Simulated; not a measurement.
How long does CCSD(T) take for CH5ClSi?

CH5ClSi has 8 atoms, and is taken here with a charge of +1 and with spin multiplicity 2. A run at the CCSD(T)/def2-SVPD level (111 basis functions) took 3.3 min, on 1 thread of an Arm Neoverse V1. Every run below took under five minutes.

Neighbour distances: Si–Cl 2.06 Å, Si–C 1.86 Å, Si–H 1.48 Å, C–H 1.09 Å. Single points, computed with an electronic-structure code. Settings: def2-SVPD (111 functions); unrestricted. Each one ran with 1 thread of an Arm Neoverse V1.

Method   Energy (hartree)  Correlation energy (hartree)  Wall time  Notes
PBE      −789.80775        –                             32 s
revPBE   −790.05471        –                             31 s
r²SCAN   −790.12390        –                             70 s
HF       −788.62314        –                             24 s
B3LYP    −790.24090        –                             51 s
BHLYP    −790.16787        –                             44 s
PBE0     −789.87615        –                             55 s
MP2      −788.99757        −0.37443                      33 s       11 frozen orbitals
CCSD(T)  −789.06938        −0.44624                      3.3 min    11 frozen orbitals

No ratio to PBE is drawn for the higher levels, because of different settings or searches for a lower state. MP2 gives 84 % of the correlation energy of CCSD(T). The T1 diagnostic reaches 0.056, so coupled cluster is less dependable here than usual.

The CCSD(T) run was launched with:
    dft run job.yaml --threads 1 --pin off --max-ram 2610MiB --events-out events.jsonl --progress --plain --runs-dir runs

Each time is the wall time of a single run on a shared host, where other jobs can slow it. The times of the program are those of a development build of December 2026. Unless noted, its times include a search for a lower state from other starts. The results hold for the settings shown, and need not be converged.
